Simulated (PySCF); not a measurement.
What PW91 and PBE0 cost for C4H6O3S

C4H6O3S (SMILES C=CC1COS(=O)O1) has 14 atoms, and is taken here as neutral and with spin multiplicity 1. An NMR calculation at the PBE0/pcSseg-1 level (173 basis functions) finished in 28 s in PySCF, on 1 thread of an Arm Neoverse V2. Every run below took under a minute.

Neighbour distances: S–O 1.43 to 1.69 Å, C–O 1.39 to 1.40 Å, C–C 1.32 to 1.55 Å, C–H 1.08 to 1.10 Å. NMR calculations with field gradients, computed with PySCF 2.14.0 (with in-house routines). Settings: pcSseg-1 (173 functions); density fitting. Each one ran with 1 thread of an Arm Neoverse V2.

Method  Mean C shielding (ppm)  Mean H shielding (ppm)  HOMO–LUMO gap (eV)  Wall time  Notes
PW91    74.7                    26.34                   5.01                31 s
PBE0    81.1                    26.45                   7.39                28 s       also fields on a grid

No ratio is drawn from the two times, since the runs differ in settings.

Each time is the wall time of a single run on a host shared with other jobs, which makes it rough. The results hold for the settings shown, and need not be converged.
